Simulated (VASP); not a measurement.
# Zr7Ge: results and run times by method

The system is a crystal of composition Zr7Ge. A run at the r²SCAN level (8 atoms, 6×6×6 k mesh) needed 11 min in VASP, with 1 MPI rank on an Intel Xeon.

Cell: 8 atoms, space group P-6m2, edges of 6.319, 6.319 and 5.095 Å, angles of 90°, 90° and 120°, 22.02 Å³ per atom. Single points with forces and stress, run with VASP 6.6.1. Settings: a 6×6×6 k mesh; no spin polarisation.

| Method | Basis | Gap (eV) | Pressure (GPa) | Largest force (eV/Å) | Wall time | Hardware |
| --- | --- | --- | --- | --- | --- | --- |
| PBE | PAW (Ge_d, Zr_sv), 500 eV | none | 0.1 | 0.004 | 4.3 min | 1 MPI rank, AMD EPYC (Zen 5) |
| r²SCAN | PAW (Ge_d, Zr_sv), 550 eV | none | −0.1 | 0.081 | 11 min | 1 MPI rank, Intel Xeon |

No ratio is drawn from the two times, since the runs differ in hardware and settings. The time of r²SCAN includes a first step with PBE, which took 3.4 min.

Each step of the r²SCAN run was launched with `mpirun -np 1 vasp_std > vasp.out`.

Each time is the wall time of a single run on a shared host, where other jobs can slow it. Results belong to these settings; their convergence is not shown here.
